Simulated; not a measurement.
# The cost of calculations on CH6BFO2Si

CH6BFO2Si (SMILES COB(F)O[SiH3]) has 12 atoms, and is taken here as neutral and with spin multiplicity 3, which need not be its ground state. A run at the B97/pcseg-2 level (268 basis functions) needed 14 s, on 4 threads of an Arm Neoverse V1. Every run below took under a minute.

Neighbour distances include: Si–O 1.65 Å, C–O 1.41 Å, B–F 1.33 Å, B–O 1.35 Å. Single points with forces, run with an electronic-structure code. Settings: unrestricted. Hardware for each run: 4 threads of an Arm Neoverse V1.
- B97 (pcseg-2, 268 functions; no search from other starts): 14 s; energy −606.27397 hartree, dipole 4.29 D
- CAM-B3LYP (aug-cc-pVDZ, 196 functions): 43 s; energy −606.18596 hartree, dipole 3.58 D

No ratio is drawn from the two times, since the runs differ in settings.

The B97/pcseg-2 run was launched with `dft run in.yaml --threads 4 --pin off --events-out ev --progress --plain --max-ram 10444MiB`.

Each time is the wall time of a single run on a shared host, where other jobs can slow it. The times of the program are those of a development build of December 2026. Unless noted, its times include a search for a lower state from other starts. The results hold for the settings shown, and need not be converged.
